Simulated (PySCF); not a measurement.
# How long does PBE0 take for C12H10N2?

C12H10N2 (SMILES c1ccc(N=Nc2ccccc2)cc1) has 24 atoms, and is taken here as neutral and with spin multiplicity 1. An NMR calculation at the PBE0/pcSseg-2 level (644 basis functions) needed 58 s in PySCF, on 2 threads of an Arm Neoverse V2. Every run below took under a minute.

Neighbour distances: N–N 1.23 Å, C–N 1.43 Å, C–C 1.39 to 1.40 Å, C–H 1.09 Å. NMR calculations, run with PySCF 2.14.0 (with in-house routines). Settings: pcSseg-2 (644 functions); density fitting. Each one ran with 2 threads of an Arm Neoverse V2.
- KT3: 38 s; mean C shielding 54.5 ppm, mean H shielding 24.65 ppm, HOMO–LUMO gap 2.60 eV
- PBE0: 58 s; mean C shielding 45.6 ppm, mean H shielding 24.28 ppm, HOMO–LUMO gap 4.83 eV

No cost ratio is given, since the runs differ in settings.

Each time is the wall time of a single run on a host shared with other jobs, which makes it rough. The results hold for the settings shown, and need not be converged.
